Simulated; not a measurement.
# The cost of calculations on C10H14Br2MnO4

C10H14Br2MnO4 has 31 atoms, and is taken here with a charge of −1 and with spin multiplicity 3, which need not be its ground state. A run at the PBE0-D4/def2-TZVP level (659 basis functions) took 14 s, on one NVIDIA H100 GPU and 2 threads of an AMD EPYC 7R13 (Zen 3). Every run below took under a minute.

Neighbour distances include: Mn–Br 2.41 Å, Mn–O 1.91 Å, C–O 1.28 Å, C–C 1.41 to 1.51 Å. Single points, run with an electronic-structure code. Settings: def2-TZVP (659 functions); unrestricted; no search from other starts; density fitting. Hardware for each run: one NVIDIA H100 GPU and 2 threads of an AMD EPYC 7R13 (Zen 3).

| Method | Energy (hartree) | Wall time | Notes |
| --- | --- | --- | --- |
| PBE-D4 | −6988.49438 | 11 s | started from an earlier run |
| r²SCAN-D4 | −6989.87703 | 13 s | started from an earlier run |
| PBE0-D4 | −6988.67462 | 14 s |  |

No ratio to PBE-D4 is drawn for r²SCAN-D4 or PBE0-D4, because of different settings or a start from an earlier run.

The PBE0-D4 run was launched with `dft run in.yaml --threads 2 --pin off --events-out ev --progress --plain --max-ram 32768MiB --backend cuda --devices 0, --max-vram 18GiB`.

Each time is the wall time of a single run on a host shared with other jobs, which makes it rough. Other jobs may have used the GPU too. The program was a development build of December 2026, and later builds may differ in speed. Results belong to these settings; their convergence is not shown here.
